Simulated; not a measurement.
# The cost of calculations on Rh2CdIn

The system is a crystal of composition Rh2CdIn. A relaxation of cell and atoms at the r²SCAN level (4 atoms, 12×12×12 k mesh) finished in 2.2 min, on 1 thread of an Arm Neoverse V1.

Starting cell: 4 atoms, space group Fm-3m, edges of 4.564 Å, angles of 60°, 16.80 Å³ per atom. Relaxations of cell and atoms, computed with an electronic-structure code. Settings: a 12×12×12 k mesh; no spin polarisation. Each run used 1 thread of an Arm Neoverse V1.

| Method | Basis | Relaxed volume (Å³/atom) | Gap (eV) | Wall time |
| --- | --- | --- | --- | --- |
| PBE | PAW, 420 eV | 16.79 | none | 43 s |
| r²SCAN | PAW, 500 eV | 16.28 | none | 2.2 min |

No cost ratio is given, since the runs differ in settings.

The r²SCAN run was launched with `dft run input.yaml --threads 1 --pin off --max-ram 2560MiB --backend cpu --events-out ev --progress --plain --runs-dir out`.

Each time is the wall time of a single run on a host shared with other jobs, which makes it rough. The program was a development build of December 2026, and later builds may differ in speed. The results hold for the settings shown, and need not be converged.
